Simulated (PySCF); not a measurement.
What KT3 and PBE0 cost for C7H9N

C7H9N (SMILES CCc1cccnc1) has 17 atoms, and is taken here as neutral and with spin multiplicity 1. An NMR calculation at the PBE0/pcSseg-2 level (414 basis functions) took 2.8 min in PySCF, on 2 threads of an Intel Xeon at 2.5 GHz.

Neighbour distances: C–N 1.33 Å, C–C 1.38 to 1.53 Å, C–H 1.08 to 1.09 Å. NMR calculations, run with PySCF 2.14.0 (with in-house routines). Settings: pcSseg-2 (414 functions); density fitting. Each run used 2 threads of an Intel Xeon at 2.5 GHz.

Method   Mean C shielding (ppm)  Mean H shielding (ppm)  HOMO–LUMO gap (eV)  Wall time  Notes
KT3      77.3                    27.13                   4.33                3.4 min
B97-2    73.3                    27.04                   6.21                2.4 min
PBE0     71.8                    26.89                   6.52                2.8 min    also field gradients
ωB97X-D  70.9                    27.00                   10.08               3.2 min

With matching settings and hardware, ωB97X-D took about as long as KT3. No ratio to KT3 is drawn for PBE0, since the runs differ in settings.

Each time is the wall time of a single run on a host shared with other jobs, which makes it rough. The results hold for the settings shown, and need not be converged.
